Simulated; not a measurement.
Sc2Al3As3: results and run times by method

The system is a crystal of composition Sc2Al3As3. A run at the r²SCAN level (8 atoms, 8×8×4 k mesh) took 77 s, on 1 thread of an Arm Neoverse V1.

Cell: 8 atoms, space group P-4m2, edges of 3.823, 3.823 and 9.951 Å, angles of 90°, 18.18 Å³ per atom. Single points with forces and stress, run with an electronic-structure code. Settings: an 8×8×4 k mesh; no spin polarisation. Hardware for each run: 1 thread of an Arm Neoverse V1.

Method  Basis        Gap (eV)  Pressure (GPa)  Largest force (eV/Å)  Wall time  Notes
PBE     PAW, 420 eV  none      0.0             0.001                 4.0 min    also bands on a path, DOS, Bader charges, populations and fields on a grid
r²SCAN  PAW, 500 eV  none      −1.5            0.168                 77 s

No cost ratio is given, since the runs differ in settings.

The r²SCAN run was launched with:
    dft run input.yaml --threads 1 --pin off --max-ram 2560MiB --backend cpu --events-out ev --progress --plain --runs-dir out

Each time is the wall time of a single run on a host shared with other jobs, which makes it rough. The program was a development build of December 2026, and later builds may differ in speed. Results belong to these settings; their convergence is not shown here.
